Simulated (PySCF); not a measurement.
C2H5BBr at 6 levels of theory: results, times and hardware

C2H5BBr (SMILES C=C[BH2-]Br) has 9 atoms, and is taken here with a charge of −1 and with spin multiplicity 1. A run at the MP2/def2-SVP level (99 basis functions) took 1.6 s in PySCF, on 1 thread of an Intel Xeon 6975P-C (Granite Rapids). Every run below took under five minutes.

Neighbour distances include: B–Br 2.05 Å, C–C 1.32 Å, B–C 1.61 Å, C–H 1.08 to 1.09 Å. Single points, run with PySCF 2.14.0.

Method  Basis                    Energy (hartree)  Correlation energy (hartree)  HOMO–LUMO gap (eV)  Wall time  Hardware                                       Notes
PBE     3-21G (59 functions)     −2664.76236       –                             4.82                30 s       1 thread, Intel Xeon at 2.7 GHz                also forces
r²SCAN  6-31G** (99 functions)   −2677.88147       –                             5.34                81 s       1 thread, Intel Xeon at 2.7 GHz                also forces
HF      def2-SVP (99 functions)  −2675.38950       –                             13.61               10 s       1 thread, Intel Xeon at 2.7 GHz                also forces
B3LYP   6-31G* (90 functions)    −2678.01424       –                             6.78                50 s       1 thread, Intel Xeon at 2.7 GHz                Cartesian functions; also forces
PBE0    def2-SVP (99 functions)  −2677.45851       –                             6.85                73 s       1 thread, Intel Xeon at 2.7 GHz                also forces
MP2     def2-SVP (99 functions)  −2675.99681       −0.60731                      –                   1.6 s      1 thread, Intel Xeon 6975P-C (Granite Rapids)  12 frozen orbitals

At the same numerical settings on the same kind of machine, PBE0/def2-SVP took about 7.1 times as long as HF/def2-SVP. No ratio to HF/def2-SVP is drawn for B3LYP/6-31G* or MP2/def2-SVP, since the runs differ in hardware or settings. The highest filled level lies above zero in at least one run, where the extra charge is then held only by the finite basis.

The MP2/def2-SVP run was launched with:
    OMP_NUM_THREADS=1 python job.py

Times are wall-clock times, each measured once on a shared host, where other jobs can slow it. The results hold for the settings shown, and need not be converged.
